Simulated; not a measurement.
# C7H14: results and run times by method

C7H14 has 21 atoms, and is taken here with a charge of −1 and with spin multiplicity 2. A run at the B3LYP/def2-mTZVPP level (203 basis functions) took 53 s, on 2 threads of an AMD EPYC 7R13 (Zen 3).

Neighbour distances: C–C 1.52 to 1.54 Å, C–H 1.09 to 1.10 Å. Single point with forces, computed with an electronic-structure code. Settings: def2-mTZVPP (203 functions); restricted open-shell. B3LYP took 53 s on 2 threads of an AMD EPYC 7R13 (Zen 3). Result: energy −275.11913 hartree.

Another geometry was used too. Neighbour distances: C–C 1.70 to 1.73 Å, C–H 1.22 to 1.23 Å. The geometry need not be a minimum. Single point, run with an electronic-structure code. Settings: cc-pVDZ (168 functions); restricted open-shell; density fitting. RPBE took 16 s on 2 threads of an AMD EPYC 7R13 (Zen 3). Result: energy −274.96390 hartree.

The B3LYP/def2-mTZVPP run was launched with `dft run in.yaml --threads 2 --pin off --events-out ev --progress --plain --max-ram 32768MiB --backend cpu`.

Each time is the wall time of a single run on a shared host, where other jobs can slow it. The times of the program are those of a development build of December 2026. Unless noted, its times include a search for a lower state from other starts. The results hold for the settings shown, and need not be converged.
